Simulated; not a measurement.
The cost of calculations on C8H20O2Si

C8H20O2Si has 31 atoms, and is taken here as neutral and with spin multiplicity 3, which need not be its ground state. A run at the PBE0-D4/def2-TZVP level (467 basis functions) took 14 s, on one NVIDIA H100 GPU and 2 threads of an AMD EPYC 7R13 (Zen 3). Every run below took under a minute.

Neighbour distances include: Si–O 1.68 to 1.69 Å, Si–C 1.88 to 1.89 Å, C–O 1.42 Å, C–C 1.52 to 1.54 Å. Single points, run with an electronic-structure code. Settings: def2-TZVP (467 functions); unrestricted; no search from other starts; density fitting. Each one ran with one NVIDIA H100 GPU and 2 threads of an AMD EPYC 7R13 (Zen 3).

Method     Energy (hartree)  Wall time  Notes
PBE-D4     −756.16055        12 s       started from an earlier run
r²SCAN-D4  −756.59191        15 s       started from an earlier run
PBE0-D4    −756.21678        14 s

No ratio to PBE-D4 is drawn for r²SCAN-D4 or PBE0-D4, because of different settings or a start from an earlier run.

The PBE0-D4 run was launched with:
    dft run in.yaml --threads 2 --pin off --events-out ev --progress --plain --max-ram 31744MiB --backend cuda --devices 0, --max-vram 18GiB

Each time is the wall time of a single run on a shared host, where other jobs can slow it. Other jobs may have used the GPU too. The times of the program are those of a development build of December 2026. Results belong to these settings; their convergence is not shown here.
